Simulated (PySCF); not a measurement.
# Timings for C3H7F2Se: BLYP, PBE0 and more

C3H7F2Se (SMILES C[Se+](C)C(F)F) has 13 atoms, and is taken here with a charge of +1 and with spin multiplicity 1. An NMR calculation at the PBE0/aug-pcSseg-1 level (243 basis functions) took 30 s in PySCF, on 1 thread of an Arm Neoverse V2.

Neighbour distances: C–Se 1.93 to 2.03 Å, C–F 1.32 to 1.33 Å, C–H 1.09 to 1.10 Å. NMR calculations, computed with PySCF 2.14.0 (with in-house routines). Settings: density fitting. Each one ran with 1 thread of an Arm Neoverse V2.
- BLYP (cc-pVDZ, 132 functions; continuum solvent, water): 11 s; mean C shielding 131.8 ppm, mean H shielding 28.20 ppm, HOMO–LUMO gap 6.05 eV
- PBE0 (aug-pcSseg-1, 243 functions): 30 s; mean C shielding 127.9 ppm, mean H shielding 27.95 ppm, HOMO–LUMO gap 8.22 eV
- mPW1PW91 (pcSseg-1, 161 functions): 15 s; mean C shielding 126.6 ppm, mean H shielding 27.94 ppm, HOMO–LUMO gap 8.30 eV

No ratio to BLYP/cc-pVDZ is drawn for PBE0/aug-pcSseg-1 or mPW1PW91/pcSseg-1, since the runs differ in settings.

Each time is the wall time of a single run on a shared host, where other jobs can slow it. Results belong to these settings; their convergence is not shown here.
